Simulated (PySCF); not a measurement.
Timings for C6H9NO2Si: KT2 and PBE0

C6H9NO2Si (SMILES CC(=O)O[SiH2]n1cccc1) has 19 atoms, and is taken here as neutral and with spin multiplicity 1. An NMR calculation at the PBE0/pcSseg-1 level (222 basis functions) needed 46 s in PySCF, on 1 thread of an Arm Neoverse V1.

Neighbour distances include: Si–O 1.71 Å, Si–N 1.76 Å, C–O 1.21 to 1.34 Å, C–N 1.38 Å. NMR calculations, computed with PySCF 2.14.0 (with in-house routines). Settings: pcSseg-1 (222 functions); density fitting. Each one ran with 1 thread of an Arm Neoverse V1.

Method  Mean C shielding (ppm)  Mean H shielding (ppm)  HOMO–LUMO gap (eV)  Wall time  Notes
KT2     77.6                    26.25                   3.83                63 s
PBE0    69.3                    26.17                   6.17                46 s       continuum solvent, chloroform

No cost ratio is given, since the runs differ in settings.

Times are wall-clock times, each measured once on a shared host, where other jobs can slow it. Results belong to these settings; their convergence is not shown here.
